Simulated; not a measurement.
The cost of calculations on CH5AlSSi

CH5AlSSi (SMILES [AlH2][CH2][SiH]=S) has 9 atoms, and is taken here as neutral and with spin multiplicity 1. A run at the r²SCAN-D4/def2-SVP level (93 basis functions) finished in 4.8 s, on 2 threads of an Intel Xeon at 2.5 GHz (Skylake/Cascade Lake). Every run below took under ten seconds.

Neighbour distances include: Si–S 1.99 Å, Si–C 1.90 Å, Al–C 1.99 Å, Si–H 1.46 Å. Single points, computed with an electronic-structure code. Each run used 2 threads of an Intel Xeon at 2.5 GHz (Skylake/Cascade Lake).

Method     Basis                    Energy (hartree)  Wall time  Notes
r²SCAN-D4  def2-SVP (93 functions)  −970.80256        4.8 s      no search from other starts
HF         STO-3G (37 functions)    −958.06537        1.1 s

No cost ratio is given, since the runs differ in settings.

The r²SCAN-D4/def2-SVP run was launched with:
    dft run input.yaml --threads 2 --pin off --max-ram 4350MiB --events-out events.jsonl --progress --plain --runs-dir runs

Times are wall-clock times, each measured once on a host shared with other jobs, which makes it rough. The program was a development build of December 2026, and later builds may differ in speed. Unless noted, its times include a search for a lower state from other starts. The results hold for the settings shown, and need not be converged.
